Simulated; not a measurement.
# C2H7AlSe at 8 levels of theory: results, times and hardware

C2H7AlSe (SMILES C[CH2][AlH][SeH]) has 11 atoms, and is taken here as neutral and with spin multiplicity 1. A run at the CCSD(T)/def2-TZVPP level (250 basis functions) needed 2.9 min, on 4 threads of an Arm Neoverse V1.

Neighbour distances include: Al–Se 2.32 Å, Al–C 1.96 Å, C–C 1.53 Å, Se–H 1.47 Å. Single points, computed with an electronic-structure code. Each run used 4 threads of an Arm Neoverse V1.

| Method | Basis | Energy (hartree) | Correlation energy (hartree) | HOMO–LUMO gap (eV) | Dipole (D) | Wall time | Notes |
| --- | --- | --- | --- | --- | --- | --- | --- |
| PBE-D4 | def2-TZVPP (250 functions) | −2723.87429 | – | 4.38 | 1.70 | 2.8 s | also forces |
| r²SCAN-D4 | def2-TZVPP (250 functions) | −2724.39766 | – | 4.96 | 1.78 | 6.0 s | also forces |
| B3LYP-D4 | def2-TZVPP (250 functions) | −2724.56608 | – | 5.78 | 1.71 | 6.0 s | also forces |
| PBE0-D4 | def2-TZVPP (250 functions) | −2723.99277 | – | 6.21 | – | 3.5 s |  |
| ωB97X-V | def2-TZVPP (250 functions) | −2724.20260 | – | 10.35 | – | 8.5 s |  |
| B2PLYP | def2-TZVPP (250 functions) | −2723.90926 | – | – | – | 6.5 s | 16 frozen orbitals |
| MP2 | def2-QZVPP (483 functions) | −2722.75440 | −1.04221 | – | – | 30 s | 16 frozen orbitals |
| CCSD(T) | def2-TZVPP (250 functions) | −2722.43641 | −0.78232 | – | – | 2.9 min | 16 frozen orbitals |

At the same numerical settings on the same kind of machine, r²SCAN-D4/def2-TZVPP took about 2.1 times as long as PBE-D4/def2-TZVPP, and B3LYP-D4/def2-TZVPP about 2.1 times. No ratio to PBE-D4/def2-TZVPP is drawn for the other higher levels, since the runs differ in settings.

The CCSD(T)/def2-TZVPP run was launched with `dft run in.yaml --threads 4 --pin off --events-out ev --progress --plain --max-ram 10444MiB`.

Times are wall-clock times, each measured once on a shared host, where other jobs can slow it. The program was a development build of December 2026, and later builds may differ in speed. Unless noted, its times include a search for a lower state from other starts. Results belong to these settings; their convergence is not shown here.
